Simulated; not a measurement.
C4H7F: results and run times by method

C4H7F (SMILES CC1(F)CC1) has 12 atoms, and is taken here as neutral and with spin multiplicity 1. A run at the CCSD(T)/def2-TZVPP level (253 basis functions) took 46 s, on 4 threads of an AMD EPYC 9R45 (Zen 5). Every run below took under a minute.

Neighbour distances: C–F 1.38 Å, C–C 1.48 to 1.51 Å, C–H 1.08 to 1.09 Å. Single points, computed with an electronic-structure code. Hardware for each run: 4 threads of an AMD EPYC 9R45 (Zen 5).

Method     Basis                       Energy (hartree)  Correlation energy (hartree)  HOMO–LUMO gap (eV)  Dipole (D)  Wall time  Notes
LDA        def2-TZVPP (253 functions)  −254.44300        –                             6.94                –           0.50 s
BLYP-D4    def2-TZVPP (253 functions)  −256.47171        –                             6.86                –           0.75 s
B97M-V     def2-TZVPP (253 functions)  −256.52366        –                             7.54                –           2.5 s
r²SCAN-D4  def2-TZVPP (253 functions)  −256.41584        –                             7.97                1.69        1.4 s      also forces
HSE06-D4   def2-TZVPP (253 functions)  −256.25820        –                             8.44                –           1.0 s
PBE0-D4    def2-TZVPP (253 functions)  −256.27258        –                             9.21                –           0.90 s
ωB97X-V    def2-TZVPP (253 functions)  −256.47827        –                             13.50               –           2.0 s
B2PLYP     def2-TZVPP (253 functions)  −256.34841        –                             –                   –           1.7 s      5 frozen orbitals
MP2        def2-QZVPP (495 functions)  −256.05772        −0.99271                      –                   –           9.0 s      5 frozen orbitals
RPA@PBE    def2-TZVPP (253 functions)  −256.49758        −1.49263                      –                   –           2.0 s      5 frozen orbitals
CCSD(T)    def2-TZVPP (253 functions)  −256.05314        −0.99960                      –                   –           46 s       5 frozen orbitals

On like hardware and at like settings, B2PLYP/def2-TZVPP took about 0.69 times as long as B97M-V/def2-TZVPP, RPA@PBE/def2-TZVPP about 0.82 times and CCSD(T)/def2-TZVPP about 19 times. A ratio under one can come from fewer iterations or a quieter host. No ratio to B97M-V/def2-TZVPP is drawn for PBE0-D4/def2-TZVPP or MP2/def2-QZVPP, because of different settings or a very short run.

The CCSD(T)/def2-TZVPP run was launched with:
    dft run in.yaml --threads 4 --pin off --events-out ev --progress --plain --max-ram 10444MiB

Each time is the wall time of a single run on a shared host, where other jobs can slow it. The times of the program are those of a development build of December 2026. Unless noted, its times include a search for a lower state from other starts. The results hold for the settings shown, and need not be converged.
